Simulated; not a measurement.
What PBE and CCSD(T) cost for C2H2AlO

C2H2AlO (SMILES OC#[C][AlH]) has 6 atoms, and is taken here as neutral and with spin multiplicity 2. A run at the CCSD(T)/def2-TZVPP level (163 basis functions) needed 82 s, on 2 threads of an Arm Neoverse V2. Every run below took under five minutes.

Neighbour distances include: Al–C 1.89 Å, C–O 1.29 Å, C–C 1.22 Å, Al–H 1.60 Å. Single points, run with an electronic-structure code. Settings: def2-TZVPP (163 functions); unrestricted. Hardware for each run: 2 threads of an Arm Neoverse V2.

Method     Energy (hartree)  Correlation energy (hartree)  Wall time  Notes
PBE-D4     −394.71088        –                             2.4 s
r²SCAN-D4  −394.91084        –                             6.5 s
B3LYP-D4   −395.05063        –                             3.2 s
PBE0-D4    −394.73191        –                             3.3 s
ωB97M-V    −394.94881        –                             12 s
CCSD(T)    −394.27970        −0.62906                      82 s       8 frozen orbitals

No ratio to PBE-D4 is drawn for the higher levels, because of different settings or searches for a lower state.

The CCSD(T) run was launched with:
    dft run in.yaml --threads 2 --pin off --events-out ev --progress --plain --max-ram 4352MiB

Times are wall-clock times, each measured once on a host shared with other jobs, which makes it rough. The times of the program are those of a development build of December 2026. Unless noted, its times include a search for a lower state from other starts. The results hold for the settings shown, and need not be converged.
